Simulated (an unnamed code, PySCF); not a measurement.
# How long does CCSD(T) take for C4H10Ge?

C4H10Ge (SMILES CC1[CH2][GeH2][CH2]1) has 15 atoms, and is taken here as neutral and with spin multiplicity 1. A run at the CCSD(T)/def2-SVP level (138 basis functions) took 23 s in the unnamed code, on 4 threads of an Arm Neoverse V1.

Neighbour distances: Ge–C 1.98 Å, C–C 1.52 to 1.56 Å, Ge–H 1.54 Å, C–H 1.10 to 1.11 Å. Single points, run with the unnamed code. Each one ran with 4 threads of an Arm Neoverse V1.

| Method | Basis | Energy (hartree) | Correlation energy (hartree) | Wall time | Notes |
| --- | --- | --- | --- | --- | --- |
| MP2 | def2-TZVPP (312 functions) | −2233.64545 | −0.96019 | 7.8 s | 13 frozen orbitals |
| CCSD(T) | def2-SVP (138 functions) | −2233.14048 | −0.88872 | 23 s | 13 frozen orbitals |

No ratio is drawn from the two times, since the runs differ in settings.

Another geometry was used too. Neighbour distances: Ge–C 1.98 Å, C–C 1.52 to 1.56 Å, Ge–H 1.54 Å, C–H 1.10 Å. TDDFT calculation with polarisability, computed with PySCF 2.14.0 (with in-house routines). Settings: def2-SVPD (198 functions); density fitting; continuum solvent, dichloromethane; B3LYP (6 singlets). Result: lowest singlet excitation 6.55 eV, HOMO–LUMO gap 7.59 eV.

Another geometry was used too. Neighbour distances: Ge–C 1.98 Å, C–C 1.52 to 1.55 Å, Ge–H 1.51 Å, C–H 1.09 Å. Single point, run with the unnamed code. Settings: def2-SVP (138 functions); no search from other starts. r²SCAN-D4 took 2.0 s on 4 threads of an Arm Neoverse V1. Result: energy −2234.93392 hartree.

The CCSD(T)/def2-SVP run was launched with `dft run input.yaml --threads 4 --pin off --max-ram 7830MiB --events-out events.jsonl --progress --plain --runs-dir runs`.

Each time is the wall time of a single run on a host shared with other jobs, which makes it rough. The times of the unnamed code are those of a development build of December 2026. Unless noted, its times include a search for a lower state from other starts. The results hold for the settings shown, and need not be converged.
